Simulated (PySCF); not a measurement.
# The cost of calculations on C2H7FSi2

C2H7FSi2 (SMILES C=C[SiH](F)[SiH3]) has 12 atoms, and is taken here as neutral and with spin multiplicity 1. An NMR calculation at the B3LYP/pcSseg-2 level (292 basis functions) needed 36 s in PySCF, on 1 thread of an Arm Neoverse V2.

Neighbour distances include: Si–Si 2.35 Å, Si–F 1.64 Å, Si–C 1.86 Å, C–C 1.34 Å. NMR calculations, computed with PySCF 2.14.0 (with in-house routines). Settings: pcSseg-2 (292 functions); density fitting.
- BP86: 44 s on 1 thread of an Arm Neoverse V2; mean C shielding 31.7 ppm, mean H shielding 25.99 ppm, HOMO–LUMO gap 4.91 eV
- PBE: 44 s on 1 thread of an Arm Neoverse V2; mean C shielding 31.2 ppm, mean H shielding 25.91 ppm, HOMO–LUMO gap 4.88 eV
- B3LYP: 36 s on 1 thread of an Arm Neoverse V2; mean C shielding 30.5 ppm, mean H shielding 26.27 ppm, HOMO–LUMO gap 6.62 eV
- PBE0: 68 s on 1 thread of an Arm Neoverse V1; mean C shielding 34.9 ppm, mean H shielding 26.04 ppm, HOMO–LUMO gap 7.02 eV

On like hardware and at like settings, B3LYP took about 0.81 times as long as PBE. A ratio under one can come from fewer iterations or a quieter host. No ratio to PBE is drawn for PBE0, since the runs differ in hardware.

Times are wall-clock times, each measured once on a shared host, where other jobs can slow it. Results belong to these settings; their convergence is not shown here.
